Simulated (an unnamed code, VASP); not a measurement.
# What r²SCAN cost for LuBiBr6

The system is a crystal of composition LuBiBr6. A relaxation of cell and atoms at the r²SCAN+rVV10 level (8 atoms, 4×4×4 k mesh) took 50 s in the unnamed code, on 4 threads of an Arm Neoverse V1.

Starting cell: 8 atoms, space group R-3m, edges of 6.241 Å, angles of 93.4°, 30.21 Å³ per atom. Relaxation of cell and atoms, run with the unnamed code. Settings: plane waves to 500 eV with PAW; a 4×4×4 k mesh; no spin polarisation. r²SCAN+rVV10 took 50 s on 4 threads of an Arm Neoverse V1. Result: relaxed volume 30.78 Å³/atom, gap 0.90 eV.

The cell is the same as at the start above. Single point with forces and stress, computed with VASP 6.6.1. Settings: plane waves to 600 eV with PAW (Bi_d, Br, Lu); a 4×4×4 k mesh; no spin polarisation; PBEsol. Result: gap 0.43 eV, pressure 0.1 GPa, largest force 0.008 eV/Å.

The r²SCAN+rVV10 run was launched with `dft run input.yaml --threads 4 --pin off --max-ram 4608MiB --backend cpu --events-out ev --progress --plain --runs-dir out`.

Each time is the wall time of a single run on a host shared with other jobs, which makes it rough. The times of the unnamed code are those of a development build of December 2026. Gaps are read on the k mesh, which can miss the band edges. Results belong to these settings; their convergence is not shown here.
